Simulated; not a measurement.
CuAl3: results and run times by method

CuAl3 has 4 atoms, and is taken here as neutral and with spin multiplicity 3, which need not be its ground state. A run at the RPA@PBE/def2-TZVP level (156 basis functions) took 7.5 s, on 4 threads of an Arm Neoverse N1, building on an earlier run. Every run below took under a minute.

Neighbour distances: Cu–Al 2.39 to 2.47 Å, Al–Al 2.62 to 2.93 Å. Single points, computed with an electronic-structure code. Settings: unrestricted; no search from other starts. Each one ran with 4 threads of an Arm Neoverse N1.

Method      Basis                      Energy (hartree)  Correlation energy (hartree)  Wall time  Notes
LDA         def2-TZVP (156 functions)  −2361.94343       –                             2.4 s      started from an earlier run
PBE-D4      def2-TZVP (156 functions)  −2367.19219       –                             4.9 s      started from an earlier run
r²SCAN-D4   def2-TZVP (156 functions)  −2367.72637       –                             16 s       started from an earlier run
HF          STO-3G (45 functions)      −2337.40737       –                             1.8 s
B3LYP-D4    def2-TZVP (156 functions)  −2367.92265       –                             8.0 s      started from an earlier run
PBE0-D4     def2-TZVP (156 functions)  −2367.23300       –                             8.5 s      started from an earlier run
r²SCAN0-D4  def2-TZVP (156 functions)  −2367.64739       –                             36 s       started from an earlier run
B2PLYP      def2-TZVP (156 functions)  −2367.15263       –                             15 s       24 frozen orbitals; started from an earlier run
MP2         def2-TZVP (156 functions)  −2365.29012       −0.65097                      6.5 s      24 frozen orbitals; started from an earlier run
RPA@PBE     def2-TZVP (156 functions)  −2365.48289       −0.93048                      7.5 s      24 frozen orbitals; started from an earlier run

No ratio to PBE-D4/def2-TZVP is drawn for the higher levels, because of a start from an earlier run. ⟨S²⟩ of the unrestricted determinant reaches 3.37, against 2.00 for a pure spin state.

The RPA@PBE/def2-TZVP run was launched with:
    dft run in.yaml --threads 4 --pin off --events-out ev --progress --plain --max-ram 3916MiB

Times are wall-clock times, each measured once on a shared host, where other jobs can slow it. The times of the program are those of a development build of December 2026. Results belong to these settings; their convergence is not shown here.
